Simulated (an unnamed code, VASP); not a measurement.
# How long does r²SCAN take for NaCu3O4?

The system is a crystal of composition NaCu3O4. A relaxation of cell and atoms at the r²SCAN+rVV10 level (8 atoms, 6×6×6 k mesh) finished in 2.9 h in VASP, with 1 MPI rank on an AMD EPYC (Zen 5).

Starting cell: 8 atoms, space group I-42m, edges of 4.932 Å, angles of 118°, 118° and 93.5°, 10.90 Å³ per atom. Relaxation of cell and atoms, computed with VASP 6.6.1. Settings: plane waves to 660 eV with PAW (Cu, Na_pv, O); a 6×6×6 k mesh; no spin polarisation. r²SCAN+rVV10 took 2.9 h with 1 MPI rank on an AMD EPYC (Zen 5). Result: relaxed volume 10.69 Å³/atom, no gap.

The time of r²SCAN+rVV10 includes a first relaxation with PBE, which took 58 min.

Starting cell: 8 atoms, space group I-42m, edges of 5.783 Å, angles of 131.3°, 131.3° and 71.3°, 13.34 Å³ per atom. Relaxation of cell and atoms, computed with the unnamed code. Settings: plane waves to 420 eV with PAW; a 6×6×6 k mesh; no spin polarisation; PBEsol. Result: relaxed volume 10.90 Å³/atom, no gap.

Each step of the r²SCAN+rVV10 run was launched with `mpirun -np 1 vasp_std > vasp.out`.

Times are wall-clock times, each measured once on a shared host, where other jobs can slow it. The unnamed code was a development build of December 2026. Results belong to these settings; their convergence is not shown here.
